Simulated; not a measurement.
# The cost of calculations on AlGeH3O3Cl4

AlGeH3O3Cl4 has 12 atoms, and is taken here as neutral and with spin multiplicity 1. A run at the CCSD(T)/def2-TZVPP level needed 14 s, on one NVIDIA H100 GPU and 4 threads of an AMD EPYC 7R13 (Zen 3).

Neighbour distances include: Ge–Cl 2.11 to 2.12 Å, Ge–O 1.79 Å, Al–Cl 2.13 Å, Al–O 1.70 to 1.96 Å. Single points, computed with an electronic-structure code. Settings: def2-TZVPP.

| Method | Energy (hartree) | Dipole (D) | Wall time | Hardware | Notes |
| --- | --- | --- | --- | --- | --- |
| LDA | −4376.51878 | 2.07 | 3.3 s | 8 threads, Arm Neoverse V2 | also forces |
| PBE-D4 | −4386.84149 | 2.14 | 4.8 s | 8 threads, Arm Neoverse V2 | also forces |
| B97M-V | −4387.28028 | 2.20 | 18 s | 8 threads, Arm Neoverse V2 | also forces |
| r²SCAN-D4 | −4388.01831 | 2.17 | 9.9 s | 8 threads, Arm Neoverse V2 | also forces |
| B3LYP-D4 | −4388.41508 | 2.19 | 14 s | 8 threads, Arm Neoverse V2 | also forces |
| PBE0-D4 | −4387.06351 | 2.18 | 14 s | 8 threads, Arm Neoverse V2 | also forces |
| ωB97M-V | −4387.99985 | 2.21 | 27 s | 8 threads, Arm Neoverse V2 | also forces |
| PBE-QIDH | −4386.28437 | – | 15 s | 8 threads, Arm Neoverse V2 |  |
| MP2 | −4383.98453 | – | 11 s | 8 threads, Arm Neoverse V2 |  |
| CCSD(T) | −4384.11745 | – | 14 s | 1 × NVIDIA H100 + 4 threads, AMD EPYC 7R13 (Zen 3) |  |

With matching settings and hardware, r²SCAN-D4 took about 2.0 times as long as PBE-D4, and ωB97M-V about 5.6 times. No ratio to PBE-D4 is drawn for PBE-QIDH, MP2 or CCSD(T), since the runs differ in hardware or settings.

The MP2 run was launched with `dft run input.yaml --threads 8 --pin off --max-ram 18432MiB --backend cpu --events-out ev --progress --plain --runs-dir out`.

Each time is the wall time of a single run on a shared host, where other jobs can slow it. Other jobs may have used the GPU too. The program was a development build of December 2026, and later builds may differ in speed. Unless noted, its times include a search for a lower state from other starts. Results belong to these settings; their convergence is not shown here.
